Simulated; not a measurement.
What PBE and CCSD(T) cost for Al2NH7O4Cl

Al2NH7O4Cl has 15 atoms, and is taken here as neutral and with spin multiplicity 2. A run at the CCSD(T)/def2-TZVPP level (379 basis functions) finished in 3.0 min, on one NVIDIA H100 GPU and 4 threads of an AMD EPYC 7R13 (Zen 3).

Neighbour distances include: Al–Cl 2.11 Å, Al–Al 2.67 Å, Al–O 1.75 to 1.92 Å, Al–N 1.88 Å. No bond of normal length joins Al2NH4O3Cl and H3O, which come within 1.34 Å. The geometry comes from a search for a transition state. Single points, computed with an electronic-structure code. Settings: unrestricted.

Method     Basis                       Energy (hartree)  Correlation energy (hartree)  Wall time  Hardware                                            Notes
LDA        def2-TZVPP (379 functions)  −1299.27255       –                             6.0 s      1 × NVIDIA H100 + 4 threads, AMD EPYC 7R13 (Zen 3)
PBE-D4     def2-TZVPP (379 functions)  −1304.62000       –                             7.5 s      1 × NVIDIA H100 + 4 threads, AMD EPYC 7R13 (Zen 3)
B97M-V     def2-TZVPP (379 functions)  −1305.10661       –                             7.5 s      1 × NVIDIA H100 + 4 threads, AMD EPYC 7R13 (Zen 3)
r²SCAN-D4  def2-TZVPP (379 functions)  −1305.21281       –                             5.5 s      1 × NVIDIA H100 + 4 threads, AMD EPYC 7R13 (Zen 3)
HF         STO-3G (59 functions)       −1286.07928       –                             0.55 s     4 threads, AMD EPYC 7R13 (Zen 3)
B3LYP-D4   def2-TZVPP (379 functions)  −1305.53780       –                             11 s       1 × NVIDIA H100 + 4 threads, AMD EPYC 7R13 (Zen 3)
PBE0-D4    def2-TZVPP (379 functions)  −1304.70194       –                             7.0 s      1 × NVIDIA H100 + 4 threads, AMD EPYC 7R13 (Zen 3)
ωB97M-V    def2-TZVPP (379 functions)  −1305.28733       –                             16 s       1 × NVIDIA H100 + 4 threads, AMD EPYC 7R13 (Zen 3)
B2PLYP     def2-TZVPP (379 functions)  −1304.86064       –                             11 s       1 × NVIDIA H100 + 4 threads, AMD EPYC 7R13 (Zen 3)  20 frozen orbitals
MP2        def2-QZVPP (705 functions)  −1303.56986       −1.69050                      21 s       1 × NVIDIA H100 + 4 threads, AMD EPYC 7R13 (Zen 3)  20 frozen orbitals
RPA@PBE    def2-TZVPP (379 functions)  −1304.15914       −2.42695                      12 s       1 × NVIDIA H100 + 4 threads, AMD EPYC 7R13 (Zen 3)  20 frozen orbitals
CCSD(T)    def2-TZVPP (379 functions)  −1303.48828       −1.65352                      3.0 min    1 × NVIDIA H100 + 4 threads, AMD EPYC 7R13 (Zen 3)  20 frozen orbitals

No ratio to PBE-D4/def2-TZVPP is drawn for the higher levels, because of different settings or searches for a lower state.

The CCSD(T)/def2-TZVPP run was launched with:
    dft run in.yaml --threads 4 --pin off --events-out ev --progress --plain --max-ram 66560MiB --backend cuda --devices 0, --max-vram 37GiB

Each time is the wall time of a single run on a shared host, where other jobs can slow it. Other jobs may have used the GPU too. The times of the program are those of a development build of December 2026. Unless noted, its times include a search for a lower state from other starts. Results belong to these settings; their convergence is not shown here.
